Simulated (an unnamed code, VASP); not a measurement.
# What r²SCAN cost for LiPt2Sn

The system is a crystal of composition LiPt2Sn. A relaxation of cell and atoms at the r²SCAN level (4 atoms, 12×12×12 k mesh) took 87 s in the unnamed code, on 1 thread of an Arm Neoverse V2.

Starting cell: 4 atoms, space group Fm-3m, edges of 4.495 Å, angles of 60°, 16.05 Å³ per atom. Relaxation of cell and atoms, run with the unnamed code. Settings: plane waves to 500 eV with PAW; a 12×12×12 k mesh; no spin polarisation. r²SCAN took 87 s on 1 thread of an Arm Neoverse V2. Result: relaxed volume 15.61 Å³/atom, no gap.

The cell is the same as at the start above. Single point, run with VASP 6.6.1. Settings: plane waves to 750 eV with PAW (Li_sv, Pt, Sn_d); a 6×6×6 k mesh; no spin polarisation; PBE. Result: no gap, pressure −0.3 GPa.

The r²SCAN run was launched with `dft run input.yaml --threads 1 --pin off --max-ram 2560MiB --backend cpu --events-out ev --progress --plain --runs-dir out`.

Times are wall-clock times, each measured once on a shared host, where other jobs can slow it. The times of the unnamed code are those of a development build of December 2026. The results hold for the settings shown, and need not be converged.
